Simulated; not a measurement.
# What r²SCAN and B97 cost for C3H6BF3O

C3H6BF3O has 14 atoms, and is taken here with a charge of +1 and with spin multiplicity 2. A run at the B97/def2-TZVP level (284 basis functions) took 65 s, on 4 threads of an Intel Xeon 6975P-C (Granite Rapids). Every run below took under five minutes.

Neighbour distances include: C–O 1.23 Å, B–F 1.35 to 1.37 Å, B–O 1.66 Å, C–C 1.48 Å. Single point with forces, computed with an electronic-structure code. Settings: def2-TZVP (284 functions); restricted open-shell. B97 took 65 s on 4 threads of an Intel Xeon 6975P-C (Granite Rapids). Result: energy −517.35698 hartree.

Another geometry was used too. Neighbour distances include: C–O 1.23 Å, B–F 1.32 to 1.43 Å, B–O 1.74 Å, C–C 1.41 to 1.56 Å. The geometry need not be a minimum. Single point with forces, computed with an electronic-structure code. Settings: 6-31G* (124 functions); unrestricted; density fitting. r²SCAN took 10 s on 4 threads of an Intel Xeon 6975P-C (Granite Rapids). Result: energy −517.04797 hartree.

The B97/def2-TZVP run was launched with `dft run in.yaml --threads 4 --pin off --events-out ev --progress --plain --max-ram 11315MiB`.

Each time is the wall time of a single run on a host shared with other jobs, which makes it rough. The times of the program are those of a development build of December 2026. Unless noted, its times include a search for a lower state from other starts. Results belong to these settings; their convergence is not shown here.
